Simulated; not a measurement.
The cost of calculations on Al5N5

Al5N5 has 10 atoms, and is taken here with a charge of +1 and with spin multiplicity 2. A run at the CCSD(T)/def2-SVP level (160 basis functions) finished in 2.6 min, on 4 threads of an Arm Neoverse V2, building on an earlier run.

Neighbour distances: Al–Al 2.90 Å, Al–N 1.72 Å. Single points, computed with an electronic-structure code. Settings: unrestricted; no search from other starts. Hardware for each run: 4 threads of an Arm Neoverse V2.

Method    Basis                      Energy (hartree)  Correlation energy (hartree)  Wall time  Notes
PBE-D4    def2-TZVP (340 functions)  −1484.92899       –                             42 s       started from an earlier run
HSE06-D4  def2-TZVP (340 functions)  −1484.95193       –                             47 s       started from an earlier run
PBE0-D4   def2-TZVP (340 functions)  −1484.99124       –                             76 s
CCSD(T)   def2-SVP (160 functions)   −1482.15160       −1.13581                      2.6 min    30 frozen orbitals; started from an earlier run

No ratio to PBE-D4/def2-TZVP is drawn for HSE06-D4/def2-TZVP, PBE0-D4/def2-TZVP or CCSD(T)/def2-SVP, because of different settings or a start from an earlier run. The T1 diagnostic reaches 0.049, so coupled cluster is less dependable here than usual.

The CCSD(T)/def2-SVP run was launched with:
    dft run in.yaml --threads 4 --pin off --events-out ev --progress --plain --max-ram 4787MiB

Times are wall-clock times, each measured once on a host shared with other jobs, which makes it rough. The program was a development build of December 2026, and later builds may differ in speed. Results belong to these settings; their convergence is not shown here.
